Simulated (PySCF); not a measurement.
# What OLYP and PBE0 cost for C5H12Si

C5H12Si (SMILES CC1CC[SiH2]C1) has 18 atoms, and is taken here as neutral and with spin multiplicity 1. A TDDFT calculation at the PBE0/def2-SVPD level (220 basis functions) finished in 20 s in PySCF, on 1 thread of an AMD EPYC 9R45 (Zen 5).

Neighbour distances: Si–C 1.90 to 1.91 Å, C–C 1.52 to 1.53 Å, Si–H 1.47 Å, C–H 1.09 to 1.10 Å. TDDFT calculations with polarisability, run with PySCF 2.14.0 (with in-house routines). Settings: density fitting. Each one ran with 1 thread of an AMD EPYC 9R45 (Zen 5).
- OLYP (pcSseg-0, 82 functions; 6 singlets and 2 triplets; Tamm–Dancoff): 5.6 s; lowest singlet excitation 7.90 eV, HOMO–LUMO gap 7.72 eV
- PBE0 (def2-SVPD, 220 functions; 6 singlets and 2 triplets; also fields on a grid): 20 s; lowest singlet excitation 7.44 eV, HOMO–LUMO gap 8.61 eV

No cost ratio is given, since the runs differ in settings.

Times are wall-clock times, each measured once on a host shared with other jobs, which makes it rough. The results hold for the settings shown, and need not be converged.
